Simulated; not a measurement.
# What PBE and CCSD(T) cost for C2H3Zn

C2H3Zn has 6 atoms, and is taken here with a charge of −1 and with spin multiplicity 1. A run at the CCSD(T)/def2-TZVPPD level (192 basis functions) took 97 s, on 2 threads of an Arm Neoverse N1. Every run below took under five minutes.

Neighbour distances: Zn–C 2.02 Å, C–C 1.22 Å, Zn–H 1.63 Å, C–H 1.07 Å. Single points, run with an electronic-structure code. Settings: def2-TZVPPD (192 functions). Each one ran with 2 threads of an Arm Neoverse N1.

| Method | Energy (hartree) | Correlation energy (hartree) | HOMO–LUMO gap (eV) | Wall time | Notes |
| --- | --- | --- | --- | --- | --- |
| PBE-D4 | −1857.00990 | – | – | 4.2 s |  |
| r²SCAN-D4 | −1857.32030 | – | – | 9.0 s |  |
| B3LYP-D4 | −1857.45065 | – | – | 5.5 s |  |
| PBE0-D4 | −1857.03193 | – | 5.05 | 5.5 s |  |
| ωB97M-V | −1857.24907 | – | – | 20 s |  |
| CCSD(T) | −1856.08942 | −0.85425 | – | 97 s | 11 frozen orbitals |

On like hardware and at like settings, r²SCAN-D4 took about 2.1 times as long as PBE-D4, ωB97M-V about 4.8 times and CCSD(T) about 23 times.

The CCSD(T) run was launched with `dft run in.yaml --threads 2 --pin off --events-out ev --progress --plain --max-ram 4352MiB`.

Each time is the wall time of a single run on a shared host, where other jobs can slow it. The program was a development build of December 2026, and later builds may differ in speed. Unless noted, its times include a search for a lower state from other starts. The results hold for the settings shown, and need not be converged.
